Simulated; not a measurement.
# The cost of calculations on C2H5NO3

C2H5NO3 (SMILES NC=O.O=CO) has 11 atoms, and is taken here as neutral and with spin multiplicity 1. A geometry optimisation at the B3LYP-D4/def2-TZVPP level (256 basis functions) needed 34 s, on 4 threads of a virtual AMD Turin (Zen 5). Every run below took under a minute.

Neighbour distances at the start include: C–O 1.22 to 1.32 Å, C–N 1.35 Å, O–H 1.03 Å, N–H 1.02 Å. No bond of normal length joins CH3NO and CH2O2, which come within 1.59 Å. Geometry optimisations, run with an electronic-structure code. Each one ran with 4 threads of a virtual AMD Turin (Zen 5).

| Method | Basis | Energy (hartree) | Dipole (D) | Wall time |
| --- | --- | --- | --- | --- |
| PBE-D4 | def2-SVP (109 functions) | −359.03037 | 4.50 | 6.6 s |
| r²SCAN-D4 | def2-TZVPP (256 functions) | −359.65416 | 4.33 | 33 s |
| HF | 6-31G* (100 functions) | −357.71213 | 3.65 | 10 s |
| B3LYP-D4 | def2-TZVPP (256 functions) | −359.85247 | 4.15 | 34 s |
| PBE0-D4 | def2-TZVPP (256 functions) | −359.44615 | 4.21 | 38 s |

No ratio to PBE-D4/def2-SVP is drawn for r²SCAN-D4/def2-TZVPP, B3LYP-D4/def2-TZVPP or PBE0-D4/def2-TZVPP, since the runs differ in settings.

The B3LYP-D4/def2-TZVPP run was launched with `dft run input.yaml --threads 4 --pin off --max-ram 10240MiB --backend cpu --events-out ev --progress --plain --runs-dir out`.

Times are wall-clock times, each measured once on a host shared with other jobs, which makes it rough. The times of the program are those of a development build of December 2026. Unless noted, its times include a search for a lower state from other starts. Results belong to these settings; their convergence is not shown here.
